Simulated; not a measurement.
# Timings for Ge6Si4: PBE, PBE0 and more

Ge6Si4 has 10 atoms, and is taken here as neutral and with spin multiplicity 3, which need not be its ground state. A run at the PBE0-D4/def2-SVP level (264 basis functions) took 2.6 min, on 4 threads of an Intel Xeon at 2.5 GHz.

Neighbour distances: Ge–Ge 2.48 to 3.00 Å, Ge–Si 2.43 to 2.88 Å, Si–Si 2.33 to 2.68 Å. Single points, run with an electronic-structure code. Settings: def2-SVP (264 functions); unrestricted; no search from other starts. Each run used 4 threads of an Intel Xeon at 2.5 GHz.
- PBE-D4 (started from an earlier run): 39 s; energy −13615.80296 hartree
- r²SCAN-D4 (started from an earlier run): 2.0 min; energy −13618.07008 hartree
- PBE0-D4: 2.6 min; energy −13616.17683 hartree

No ratio to PBE-D4 is drawn for r²SCAN-D4 or PBE0-D4, because of different settings or a start from an earlier run.

The PBE0-D4 run was launched with `dft run in.yaml --threads 4 --pin off --events-out ev --progress --plain --max-ram 6963MiB`.

Times are wall-clock times, each measured once on a host shared with other jobs, which makes it rough. The times of the program are those of a development build of December 2026. Results belong to these settings; their convergence is not shown here.
